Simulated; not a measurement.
# How long does r²SCAN take for PbTeF6?

The system is a periodic cell of composition PbTeF6. A run at the r²SCAN level (8 atoms, 4×4×4 k mesh) finished in 14 s, on 4 threads of an Arm Neoverse V2, building on an earlier run. Every run below took under a minute.

Cell: 8 atoms, edges of 6.249, 6.249 and 6.176 Å, angles of 114.2°, 114.2° and 66.3°, 24.06 Å³ per atom. Single points, computed with an electronic-structure code. Settings: a 4×4×4 k mesh; no spin polarisation. Each one ran with 4 threads of an Arm Neoverse V2.
- PBE (plane waves to 420 eV with PAW; also forces and stress): 4.4 s; gap 3.78 eV, pressure 0.0 GPa, largest force 0.007 eV/Å
- r²SCAN (plane waves to 500 eV with PAW; started from an earlier run; also analysis of states): 14 s; gap 4.21 eV

No ratio is drawn from the two times, since the runs differ in settings.

The r²SCAN run was launched with `dft run input.yaml --threads 4 --pin off --max-ram 8192MiB --backend cpu --events-out ev --progress --plain --runs-dir out`.

Times are wall-clock times, each measured once on a shared host, where other jobs can slow it. The times of the program are those of a development build of December 2026. Gaps are read on the k mesh, which can miss the band edges. Results belong to these settings; their convergence is not shown here.
